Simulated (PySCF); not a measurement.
# CH7B2FSi at 4 levels of theory: results, times and hardware

CH7B2FSi (SMILES CB([SiH3])BF) has 12 atoms, and is taken here as neutral and with spin multiplicity 1. An NMR calculation at the B3LYP/pcSseg-2 level (285 basis functions) finished in 52 s in PySCF, on 1 thread of an Arm Neoverse N1. Every run below took under five minutes.

Neighbour distances include: B–Si 2.03 Å, B–F 1.33 Å, B–C 1.56 Å, B–B 1.68 Å. NMR calculations, computed with PySCF 2.14.0 (with in-house routines). Settings: pcSseg-2 (285 functions); density fitting.
- B97-D: 73 s on 1 thread of an Arm Neoverse N1; mean C shielding 156.3 ppm, mean H shielding 28.03 ppm, HOMO–LUMO gap 3.41 eV
- PBE: 63 s on 1 thread of an Arm Neoverse N1; mean C shielding 153.2 ppm, mean H shielding 27.64 ppm, HOMO–LUMO gap 3.18 eV
- B3LYP: 52 s on 1 thread of an Arm Neoverse N1; mean C shielding 156.2 ppm, mean H shielding 28.05 ppm, HOMO–LUMO gap 5.06 eV
- PBE0: 33 s on 1 thread of an Arm Neoverse V1; mean C shielding 159.9 ppm, mean H shielding 27.84 ppm, HOMO–LUMO gap 5.40 eV

At the same numerical settings on the same kind of machine, B3LYP took about 0.83 times as long as PBE. A ratio under one can come from fewer iterations or a quieter host. No ratio to PBE is drawn for PBE0, since the runs differ in hardware.

Each time is the wall time of a single run on a shared host, where other jobs can slow it. The results hold for the settings shown, and need not be converged.
